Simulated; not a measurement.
# How long does CCSD(T) take for PbS2?

PbS2 has 3 atoms, and is taken here as neutral and with spin multiplicity 5, which need not be its ground state. A run at the CCSD(T)/def2-TZVPP level (134 basis functions) took 18 s, on 4 threads of an AMD EPYC 7R43 (Zen 3), building on an earlier run. Every run below took under a minute.

Neighbour distances: Pb–S 2.79 Å, S–S 2.42 Å. Single points, computed with an electronic-structure code. Settings: unrestricted; no search from other starts; core potential; started from an earlier run. Each one ran with 4 threads of an AMD EPYC 7R43 (Zen 3).

| Method | Basis | Energy (hartree) | Correlation energy (hartree) | Wall time | Notes |
| --- | --- | --- | --- | --- | --- |
| LDA | def2-TZVP (124 functions) | −986.19787 | – | 1.3 s |  |
| PBE-D4 | def2-TZVP (124 functions) | −988.89716 | – | 1.8 s |  |
| r²SCAN-D4 | def2-TZVP (124 functions) | −989.23308 | – | 10 s |  |
| HF | def2-TZVP (124 functions) | −986.86806 | – | 4.2 s |  |
| B3LYP-D4 | def2-TZVP (124 functions) | −989.30006 | – | 7.5 s |  |
| BHLYP-D4 | def2-TZVP (124 functions) | −989.06982 | – | 7.0 s |  |
| LC-ωPBE | def2-TZVP (124 functions) | −988.96524 | – | 6.5 s |  |
| MP2 | def2-TZVP (124 functions) | −987.52188 | −0.65381 | 2.5 s | 14 frozen orbitals |
| RPA@PBE | def2-TZVP (124 functions) | −987.81873 | −1.03558 | 2.8 s | 14 frozen orbitals |
| CCSD(T) | def2-TZVPP (134 functions) | −987.56147 | −0.69330 | 18 s | 14 frozen orbitals |

No ratio to PBE-D4/def2-TZVP is drawn for the higher levels, because of different settings or a start from an earlier run.

The CCSD(T)/def2-TZVPP run was launched with `dft run in.yaml --threads 4 --pin off --events-out ev --progress --plain --max-ram 3916MiB`.

Each time is the wall time of a single run on a shared host, where other jobs can slow it. The times of the program are those of a development build of December 2026. Results belong to these settings; their convergence is not shown here.
